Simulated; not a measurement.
ScTlO2: results and run times by method

The system is a crystal of composition ScTlO2. A run at the G₀W₀@PBE level (4 atoms, 4×4×4 k mesh) took 1.7 min, on 2 threads of an AMD EPYC 9R45 (Zen 5). Every run below took under five minutes.

Cell: 4 atoms, space group R-3m, edges of 6.696 Å, angles of 28°, 14.59 Å³ per atom. Single points, run with an electronic-structure code. Settings: no spin polarisation.

Method      Basis        k mesh  Gap (eV)  Pressure (GPa)  Largest force (eV/Å)  Wall time  Hardware                          Notes
PBE         PAW, 420 eV  6×6×6   0.83      2.8             0.042                 1.4 s      4 threads, Arm Neoverse N1        also forces and stress
r²SCAN      PAW, 500 eV  8×8×8   1.08      0.0             0.000                 6.8 s      2 threads, Arm Neoverse V1        also forces and stress
HSE06       PAW, 420 eV  4×4×4   1.49      0.0             0.083                 23 s       4 threads, Arm Neoverse N1        also forces and stress
PBE0        PAW, 420 eV  6×6×6   2.09      −0.2            0.061                 2.6 min    2 threads, Arm Neoverse V2        also forces, stress, bands on a path and fields on a grid
G₀W₀@HSE06  PAW, 420 eV  4×4×4   1.41      –               –                     73 s       2 threads, AMD EPYC 9R45 (Zen 5)  219 empty bands; screening to 140 eV; contour deformation
G₀W₀@LDA    PAW, 420 eV  4×4×4   1.23      –               –                     32 s       2 threads, AMD EPYC 9R45 (Zen 5)  219 empty bands; screening to 140 eV; contour deformation
G₀W₀@PBE    PAW, 420 eV  4×4×4   1.18      –               –                     1.7 min    2 threads, AMD EPYC 9R45 (Zen 5)  403 empty bands; screening to 210 eV; contour deformation

No ratio to PBE is drawn for the higher levels, since the runs differ in hardware or settings. The gap is 1.26 eV wider with PBE0 than with PBE. The 1.41 eV of G₀W₀@HSE06 is a quasiparticle gap; its starting point has 1.49 eV.

Starting cell: 4 atoms, space group R-3m, edges of 6.752 Å, angles of 28°, 14.97 Å³ per atom. Relaxations of cell and atoms, computed with an electronic-structure code. Settings: an 8×8×8 k mesh; no spin polarisation. Each one ran with 2 threads of an Arm Neoverse V2.

Method  Basis        Relaxed volume (Å³/atom)  Gap (eV)  Wall time
PBEsol  PAW, 420 eV  14.28                     0.81      15 s
r²SCAN  PAW, 500 eV  14.59                     1.08      27 s

No ratio is drawn from the two times, since the runs differ in settings.

The G₀W₀@PBE run was launched with:
    dft run input.yaml --threads 2 --pin off --max-ram 3686MiB --backend cpu --events-out ev --progress --plain --runs-dir out

Each time is the wall time of a single run on a host shared with other jobs, which makes it rough. The times of the program are those of a development build of December 2026. Gaps are read on the k mesh, which can miss the band edges. The results hold for the settings shown, and need not be converged.
